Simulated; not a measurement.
GeI2: results and run times by method

The system is a crystal of composition GeI2. A run at the HSE06 level (3 atoms, 6×6×2 k mesh) took 34 s, on 4 threads of an Arm Neoverse V1. Every run below took under a minute.

Cell: 3 atoms, space group P-6m2, edges of 4.081, 4.081 and 7.952 Å, angles of 90°, 90° and 120°, 38.23 Å³ per atom. Single points with forces and stress, computed with an electronic-structure code. Settings: plane waves to 420 eV with PAW; a 6×6×2 k mesh; no spin polarisation.

Method  Gap (eV)  Pressure (GPa)  Largest force (eV/Å)  Wall time  Hardware                                            Notes
PBE     1.62      1.2             0.002                 1.3 s      4 threads, Arm Neoverse V1
HSE06   2.17      0.6             0.134                 34 s       4 threads, Arm Neoverse V1
HSE06   2.17      0.6             0.134                 26 s       1 × NVIDIA H100 + 2 threads, AMD EPYC 7R13 (Zen 3)  also bands on a path

At the same numerical settings on the same kind of machine, HSE06 (CPU) took about 26 times as long as PBE. No ratio to PBE is drawn for HSE06 (GPU), since the runs differ in hardware and settings. From PBE to HSE06 (CPU) the gap goes from 1.62 to 2.17 eV.

The HSE06 (CPU) run was launched with:
    dft run input.yaml --threads 4 --pin off --max-ram 3686MiB --backend cpu --events-out ev --progress --plain --runs-dir out

Each time is the wall time of a single run on a shared host, where other jobs can slow it. Other jobs may have used the GPU too. The program was a development build of December 2026, and later builds may differ in speed. Gaps are read on the k mesh, which can miss the band edges. The results hold for the settings shown, and need not be converged.
